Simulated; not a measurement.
# How long does r²SCAN take for ZnGa7N7O?

The system is a periodic cell of composition ZnGa7N7O. A run at the r²SCAN level (96 atoms, 1×1×1 shifted k mesh) took 8.8 s, on one NVIDIA H100 GPU and 4 threads of an AMD EPYC 7R13 (Zen 3). Every run below took under a minute.

Cell: 96 atoms, space group P1, edges of 9.571, 11.066 and 10.393 Å, angles of 90°, 11.47 Å³ per atom. Single point with forces, populations, fields on a grid and analysis of states, computed with an electronic-structure code. Settings: plane waves to 500 eV with PAW; a 1×1×1 shifted k mesh; no spin polarisation; symmetry off. r²SCAN took 8.8 s on one NVIDIA H100 GPU and 4 threads of an AMD EPYC 7R13 (Zen 3). Result: gap 2.86 eV, largest force 0.136 eV/Å.

Starting cell: 96 atoms, space group P1, edges of 9.565, 11.045 and 10.378 Å, angles of 90°, 11.42 Å³ per atom. Relaxation of the atoms and part of the cell, computed with an electronic-structure code. Further output: populations. Settings: plane waves to 420 eV with PAW; a 1×1×1 shifted k mesh; no spin polarisation; symmetry off. PBEsol took 12 s on one NVIDIA H100 GPU and 4 threads of an AMD EPYC 7R13 (Zen 3). Result: relaxed volume 11.47 Å³/atom, gap 2.43 eV.

The r²SCAN run was launched with `dft run in.yaml --threads 4 --pin off --max-ram 42750MiB --runs-dir r --events-out ev --progress --plain --backend cuda --devices 0, --max-vram 37GiB`.

Times are wall-clock times, each measured once on a shared host, where other jobs can slow it. Other jobs may have used the GPU too. The times of the program are those of a development build of December 2026. Gaps are read on the k mesh, which can miss the band edges. Results belong to these settings; their convergence is not shown here.
